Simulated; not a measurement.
# What r²SCAN and CCSD(T) cost for CHLiO

CHLiO has 4 atoms, and is taken here as neutral and with spin multiplicity 1. A run at the CCSD(T)/def2-TZVPP level (95 basis functions) needed 2.8 s, on 1 thread of an Intel Xeon Platinum 8375C (Ice Lake). Every run below took under ten seconds.

Neighbour distances: C–O 1.13 Å, Li–O 2.01 Å, Li–C 2.13 Å, Li–H 1.39 Å. Single points, computed with an electronic-structure code. Hardware for each run: 1 thread of an Intel Xeon Platinum 8375C (Ice Lake).
- r²SCAN-D4 (def2-SVP, 42 functions; no search from other starts): 0.66 s; energy −121.21527 hartree
- HF (STO-3G, 16 functions): 0.08 s; energy −119.11270 hartree

No ratio is drawn from the two times, since the runs differ in settings.

Another geometry was used too. Neighbour distances: C–O 1.22 Å, Li–O 1.76 Å, Li–C 2.12 Å, Li–H 1.66 Å. Single point, computed with an electronic-structure code. Settings: def2-TZVPP (95 functions). CCSD(T) (2 frozen orbitals) took 2.8 s on 1 thread of an Intel Xeon Platinum 8375C (Ice Lake). Result: energy −121.21575 hartree, correlation energy −0.46007 hartree.

The CCSD(T)/def2-TZVPP run was launched with `dft run input.yaml --threads 1 --pin off --max-ram 2610MiB --events-out events.jsonl --progress --plain --runs-dir runs`.

Each time is the wall time of a single run on a shared host, where other jobs can slow it. The times of the program are those of a development build of December 2026. Unless noted, its times include a search for a lower state from other starts. The results hold for the settings shown, and need not be converged.
